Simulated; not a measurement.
# Li3P at 2 levels of theory: results, times and hardware

The system is a crystal of composition Li3P. A relaxation of cell and atoms at the r²SCAN level (8 atoms, 9×9×4 k mesh) finished in 17 s, on 1 thread of an AMD EPYC 9R45 (Zen 5).

Starting cell: 8 atoms, space group P6_3/mmc, edges of 4.219, 4.219 and 7.547 Å, angles of 90°, 90° and 120°, 14.54 Å³ per atom. Relaxations of cell and atoms, computed with an electronic-structure code. Settings: a 9×9×4 k mesh; no spin polarisation.
- PBE-D3(BJ) (plane waves to 420 eV with PAW; also fields on a grid): 33 s on 1 thread of an Intel Xeon Platinum 8259CL (Cascade Lake); relaxed volume 13.46 Å³/atom, gap 0.58 eV
- r²SCAN (plane waves to 500 eV with PAW): 17 s on 1 thread of an AMD EPYC 9R45 (Zen 5); relaxed volume 14.62 Å³/atom, gap 1.10 eV

No cost ratio is given, since the runs differ in hardware and settings.

The r²SCAN run was launched with `dft run input.yaml --threads 1 --pin off --max-ram 2560MiB --backend cpu --events-out ev --progress --plain --runs-dir out`.

Each time is the wall time of a single run on a host shared with other jobs, which makes it rough. The program was a development build of December 2026, and later builds may differ in speed. Gaps are read on the k mesh, which can miss the band edges. Results belong to these settings; their convergence is not shown here.
